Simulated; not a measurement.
# Timings for C4Fe: PBE, MP2 and more

C4Fe has 5 atoms, and is taken here with a charge of +1 and with spin multiplicity 2. A run at the MP2/def2-TZVP level (169 basis functions) needed 20 s, on 4 threads of an Intel Xeon at 2.5 GHz, building on an earlier run.

Neighbour distances: Fe–C 1.71 to 1.76 Å, C–C 1.30 to 1.33 Å. Single points, run with an electronic-structure code. Settings: def2-TZVP (169 functions); unrestricted; no search from other starts; started from an earlier run. Each one ran with 4 threads of an Intel Xeon at 2.5 GHz.

| Method | Energy (hartree) | Correlation energy (hartree) | Wall time | Notes |
| --- | --- | --- | --- | --- |
| PBE-D4 | −1415.07188 | – | 6.5 s | also forces |
| revPBE-D4 | −1415.38178 | – | 6.0 s |  |
| r²SCAN-D4 | −1415.36660 | – | 26 s |  |
| PBE0-D4 | −1415.01704 | – | 28 s |  |
| ωB97X-V | −1415.21443 | – | 2.1 min |  |
| PBE-QIDH | −1414.77283 | – | 82 s | 9 frozen orbitals |
| MP2 | −1414.12526 | −0.88248 | 20 s | 9 frozen orbitals |

No ratio to PBE-D4 is drawn for the higher levels, since the runs differ in settings. ⟨S²⟩ of the unrestricted determinant reaches 4.07, against 0.75 for a pure spin state.

The MP2 run was launched with `dft run in.yaml --threads 4 --pin off --events-out ev --progress --plain --max-ram 4787MiB`.

Times are wall-clock times, each measured once on a host shared with other jobs, which makes it rough. The program was a development build of December 2026, and later builds may differ in speed. The results hold for the settings shown, and need not be converged.
